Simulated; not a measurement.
# CH5BrSi2: results and run times by method

CH5BrSi2 (SMILES C[SiH2][Si]Br) has 9 atoms, and is taken here as neutral and with spin multiplicity 1. A run at the CCSD(T)/def2-SVP level (107 basis functions) finished in 38 s, on 2 threads of an AMD EPYC (Zen 3).

Neighbour distances include: Si–Br 2.29 Å, Si–Si 2.43 Å, Si–C 1.89 Å, Si–H 1.50 Å. Single points, run with an electronic-structure code. Each run used 2 threads of an AMD EPYC (Zen 3).
- MP2 (def2-TZVPP, 233 functions; 20 frozen orbitals): 35 s; energy −3191.77380 hartree, correlation energy −0.67555 hartree
- CCSD(T) (def2-SVP, 107 functions; 20 frozen orbitals): 38 s; energy −3191.15638 hartree, correlation energy −0.62158 hartree

No cost ratio is given, since the runs differ in settings.

Another geometry was used too. Neighbour distances include: Si–Br 2.31 Å, Si–Si 2.31 Å, Si–C 1.91 Å, Si–H 1.47 to 1.48 Å. Single point, run with an electronic-structure code. Settings: def2-SVP (107 functions); no search from other starts. r²SCAN-D4 took 12 s on 2 threads of an AMD EPYC (Zen 3). Result: energy −3193.63517 hartree.

The CCSD(T)/def2-SVP run was launched with `dft run input.yaml --threads 2 --pin off --max-ram 4350MiB --events-out events.jsonl --progress --plain --runs-dir runs`.

Each time is the wall time of a single run on a host shared with other jobs, which makes it rough. The program was a development build of December 2026, and later builds may differ in speed. Unless noted, its times include a search for a lower state from other starts. Results belong to these settings; their convergence is not shown here.
